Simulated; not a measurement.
# Timings for Sn35HSe36: PBE, HSE06 and more

The system is a supercell of composition Sn35HSe36 with a charge of +1 per cell. A run at the HSE06 level (72 atoms, 1×1×1 shifted k mesh) needed 2.9 min, on one NVIDIA H100 GPU and 4 threads of an AMD EPYC 7R13 (Zen 3), building on an earlier run. Every run below took under five minutes.

Cell: 72 atoms, edges of 11.812, 12.624 and 13.676 Å, angles of 90°, 28.32 Å³ per atom. Single points with forces, computed with an electronic-structure code. Settings: spin-polarised; total moment held. Each one ran with one NVIDIA H100 GPU and 4 threads of an AMD EPYC 7R13 (Zen 3).

| Method | Basis | k mesh | Gap (eV) | Largest force (eV/Å) | Net moment (μB) | Wall time | Notes |
| --- | --- | --- | --- | --- | --- | --- | --- |
| PBE | PAW (an earlier set), 420 eV | 2×2×2 shifted | none | 0.099 | 2.00 | 56 s | started from an earlier run; also populations, field gradients and analysis of states |
| r²SCAN | PAW (an earlier set), 500 eV | 1×1×1 shifted | none | 0.366 | 2.00 | 11 s |  |
| HSE06 | PAW (an earlier set), 420 eV | 1×1×1 shifted | – | 0.370 | – | 2.9 min | started from an earlier run; also populations, field gradients and analysis of states |

No ratio to PBE is drawn for r²SCAN or HSE06, since the runs differ in settings. At one k point in this cell, the results of HSE06 may be off.

Each time is the wall time of a single run on a host shared with other jobs, which makes it rough. Other jobs may have used the GPU too. The program was a development build of December 2026, and later builds may differ in speed. With spin, its times can include a search for a lower state. The 1×1×1 mesh is coarse, and a denser one would cost more. The results hold for the settings shown, and need not be converged.
